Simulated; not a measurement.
Timings for SrHf31O63: PBE, HSE06 and more

The system is a supercell of composition SrHf31O63 with a charge of −1 per cell. A run at the HSE06 level (95 atoms, 1×1×1 k mesh) finished in 76 s, on one NVIDIA H100 GPU and 4 threads of an AMD EPYC 7R13 (Zen 3), building on an earlier run. Every run below took under five minutes.

Cell: 95 atoms, edges of 10.589, 11.438 and 10.203 Å, angles of 90°, 90° and 62.4°, 11.53 Å³ per atom. Single points with forces, computed with an electronic-structure code. Settings: a 1×1×1 k mesh; spin-polarised; total moment held. Hardware for each run: one NVIDIA H100 GPU and 4 threads of an AMD EPYC 7R13 (Zen 3).

Method  Basis                         Gap (eV)  Largest force (eV/Å)  Net moment (μB)  Wall time  Notes
PBE     PAW (an earlier set), 420 eV  1.13      0.025                 1.00             4.7 s      started from an earlier run
r²SCAN  PAW (an earlier set), 500 eV  1.49      0.173                 1.00             6.9 s
HSE06   PAW (an earlier set), 420 eV  2.05      0.190                 1.00             76 s       started from an earlier run; also populations, field gradients and analysis of states

No ratio to PBE is drawn for r²SCAN or HSE06, since the runs differ in settings. From PBE to HSE06 the gap goes from 1.13 to 2.05 eV.

Each time is the wall time of a single run on a host shared with other jobs, which makes it rough. Other jobs may have used the GPU too. The program was a development build of December 2026, and later builds may differ in speed. With spin, its times can include a search for a lower state. Gaps lie between the cell's highest filled and lowest empty level on the k mesh. Results belong to these settings; their convergence is not shown here.
